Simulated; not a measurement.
# Al4N4H4Cl4 at 3 levels of theory: results, times and hardware

Al4N4H4Cl4 has 16 atoms, and is taken here as neutral and with spin multiplicity 3, which need not be its ground state. A run at the PBE0-D4/def2-SVP level (220 basis functions) finished in 2.3 min, on 4 threads of an Arm Neoverse V1. Every run below took under five minutes.

Neighbour distances: Al–Cl 2.11 Å, Al–Al 2.74 Å, Al–N 1.94 Å, N–H 1.02 Å. Single points, computed with an electronic-structure code. Settings: def2-SVP (220 functions); unrestricted; no search from other starts. Each run used 4 threads of an Arm Neoverse V1.
- PBE-D4 (started from an earlier run): 38 s; energy −3029.90260 hartree
- r²SCAN-D4 (started from an earlier run): 99 s; energy −3031.12032 hartree
- PBE0-D4: 2.3 min; energy −3030.13843 hartree

No ratio to PBE-D4 is drawn for r²SCAN-D4 or PBE0-D4, because of different settings or a start from an earlier run.

The PBE0-D4 run was launched with `dft run in.yaml --threads 4 --pin off --events-out ev --progress --plain --max-ram 6963MiB`.

Each time is the wall time of a single run on a host shared with other jobs, which makes it rough. The times of the program are those of a development build of December 2026. The results hold for the settings shown, and need not be converged.
